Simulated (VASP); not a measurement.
# LuSe at 2 levels of theory: results, times and hardware

The system is a crystal of composition LuSe. A run at the r²SCAN level (2 atoms, 10×10×10 k mesh) took 6.2 min in VASP, with 1 MPI rank on an AMD EPYC (Zen 5).

Cell: 2 atoms, space group F-43m, edges of 4.424 Å, angles of 60°, 30.62 Å³ per atom. Single points, computed with VASP 6.6.1. Settings: no spin polarisation.

| Method | Basis | k mesh | Gap (eV) | Pressure (GPa) | Wall time | Hardware |
| --- | --- | --- | --- | --- | --- | --- |
| PBE | PAW (Lu, Se), 600 eV | 6×6×6 | none | 0.0 | 16 s | 1 MPI rank, Intel Xeon (Emerald Rapids) |
| r²SCAN | PAW (Lu, Se), 660 eV | 10×10×10 | none | −1.0 | 6.2 min | 1 MPI rank, AMD EPYC (Zen 5) |

No cost ratio is given, since the runs differ in hardware and settings. The time of r²SCAN includes a first step with PBE, which took 90 s.

Each step of the r²SCAN run was launched with `mpirun -np 1 vasp_std > vasp.out`.

Times are wall-clock times, each measured once on a host shared with other jobs, which makes it rough. The results hold for the settings shown, and need not be converged.
